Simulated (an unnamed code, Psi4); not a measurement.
# The cost of calculations on CH7AsSi

CH7AsSi (SMILES C[AsH][SiH3]) has 10 atoms, and is taken here as neutral and with spin multiplicity 1. A run at the CCSD(T)/def2-TZVPP level (219 basis functions) finished in 55 s in the unnamed code, on 4 threads of an Arm Neoverse V2.

Neighbour distances include: Si–As 2.36 Å, C–As 1.98 Å, As–H 1.52 Å, Si–H 1.49 Å. Single points, computed with the unnamed code. Each one ran with 4 threads of an Arm Neoverse V2.

| Method | Basis | Energy (hartree) | Correlation energy (hartree) | HOMO–LUMO gap (eV) | Dipole (D) | Wall time | Notes |
| --- | --- | --- | --- | --- | --- | --- | --- |
| BLYP-D4 | def2-TZVPP (219 functions) | −2567.73091 | – | 5.25 | – | 1.3 s |  |
| revPBE-D4 | def2-TZVPP (219 functions) | −2567.47763 | – | 5.33 | – | 1.3 s |  |
| B97M-V | def2-TZVPP (219 functions) | −2567.22124 | – | 5.73 | – | 5.5 s |  |
| r²SCAN-D4 | def2-TZVPP (219 functions) | −2567.64480 | – | 5.84 | 1.01 | 3.0 s | also forces |
| HSE06-D4 | def2-TZVPP (219 functions) | −2567.25651 | – | 6.37 | – | 2.6 s |  |
| LC-ωPBE | def2-TZVPP (219 functions) | −2567.29275 | – | 11.75 | – | 1.7 s |  |
| PBE0-D4 | def2-TZVPP (219 functions) | −2567.26504 | – | 7.13 | – | 1.9 s |  |
| B2PLYP | def2-TZVPP (219 functions) | −2567.16728 | – | – | – | 3.2 s | 15 frozen orbitals |
| MP2 | def2-QZVPP (426 functions) | −2566.04698 | −0.89037 | – | – | 12 s | 15 frozen orbitals |
| RPA@PBE | def2-TZVPP (219 functions) | −2566.06456 | −1.01373 | – | – | 2.7 s | 15 frozen orbitals |
| CCSD(T) | def2-TZVPP (219 functions) | −2565.75459 | −0.65420 | – | – | 55 s | 15 frozen orbitals |

On like hardware and at like settings, B2PLYP/def2-TZVPP took about 2.5 times as long as BLYP-D4/def2-TZVPP, RPA@PBE/def2-TZVPP about 2.1 times and CCSD(T)/def2-TZVPP about 42 times. No ratio to BLYP-D4/def2-TZVPP is drawn for r²SCAN-D4/def2-TZVPP or MP2/def2-QZVPP, since the runs differ in settings.

Another geometry was used too. Neighbour distances include: Si–As 2.36 Å, C–As 1.98 Å, As–H 1.53 Å, Si–H 1.49 Å. Single points, run with Psi4 1.11. Settings: density fitting. Hardware for each run: 2 threads of an AMD EPYC 7R43 (Zen 3).

| Method | Basis | Energy (hartree) | Correlation energy (hartree) | HOMO–LUMO gap (eV) | Dipole (D) | Notes |
| --- | --- | --- | --- | --- | --- | --- |
| PBE-D4 | def2-TZVPP (219 functions) | −2567.15902 | – | 5.29 | 0.96 |  |
| r²SCAN-D4 | def2-TZVPP (219 functions) | −2567.64481 | – | 5.84 | 1.01 |  |
| ωB97M-V | def2-TZVPP (219 functions) | −2567.51733 | – | 10.89 | 0.89 |  |
| MP2 | def2-QZVPP (426 functions) | −2566.04664 | −0.89010 | – | – | 15 frozen orbitals; density fitting for correlation |
| CCSD(T) | def2-TZVPP (219 functions) | −2565.75500 | −0.65466 | – | – | 15 frozen orbitals; density fitting for correlation |

No ratio to PBE-D4/def2-TZVPP is drawn for the higher levels, since the runs differ in settings.

Neighbour distances at the start include: Si–As 2.39 Å, C–As 2.00 Å, As–H 1.54 Å, Si–H 1.51 Å. Geometry optimisations, computed with the unnamed code.

| Method | Basis | Energy (hartree) | Dipole (D) | Wall time | Hardware |
| --- | --- | --- | --- | --- | --- |
| PBE-D4 | def2-SVP (99 functions) | −2566.73226 | 0.95 | 25 s | 1 thread, Arm Neoverse V2 |
| r²SCAN-D4 | def2-SVP (99 functions) | −2567.22468 | 1.02 | 37 s | 1 thread, Arm Neoverse V2 |
| PBE0-D4 | def2-TZVP (158 functions) | −2567.26328 | 0.98 | 11 s | 4 threads, Arm Neoverse V2 |

No ratio to PBE-D4/def2-SVP is drawn for r²SCAN-D4/def2-SVP or PBE0-D4/def2-TZVP, because of different hardware or settings or possibly different numbers of steps.

The CCSD(T)/def2-TZVPP (unnamed code) run was launched with `dft run in.yaml --threads 4 --pin off --events-out ev --progress --plain --max-ram 10444MiB`.

Times are wall-clock times, each measured once on a shared host, where other jobs can slow it. The times of the unnamed code are those of a development build of December 2026. Unless noted, its times include a search for a lower state from other starts. The results hold for the settings shown, and need not be converged.
